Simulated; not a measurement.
# CH7BSi at 3 levels of theory: results, times and hardware

CH7BSi has 10 atoms, and is taken here as neutral and with spin multiplicity 3, which need not be its ground state. A run at the PBE0-D4/def2-TZVP level (141 basis functions) needed 3.4 s, on 4 threads of an AMD EPYC 9B14. Every run below took under ten seconds.

Neighbour distances include: Si–C 1.90 Å, B–C 1.53 Å, Si–H 1.49 Å, C–H 1.09 Å. Single points, computed with an electronic-structure code. Settings: def2-TZVP (141 functions); unrestricted; no search from other starts. Each one ran with 4 threads of an AMD EPYC 9B14.
- PBE-D4 (started from an earlier run): 1.2 s; energy −356.22265 hartree
- r²SCAN-D4 (started from an earlier run): 2.6 s; energy −356.40678 hartree
- PBE0-D4: 3.4 s; energy −356.26140 hartree

No ratio to PBE-D4 is drawn for r²SCAN-D4 or PBE0-D4, because of different settings or a start from an earlier run.

The PBE0-D4 run was launched with `dft run in.yaml --threads 4 --pin off --events-out ev --progress --plain --max-ram 3916MiB`.

Each time is the wall time of a single run on a host shared with other jobs, which makes it rough. The program was a development build of December 2026, and later builds may differ in speed. The results hold for the settings shown, and need not be converged.
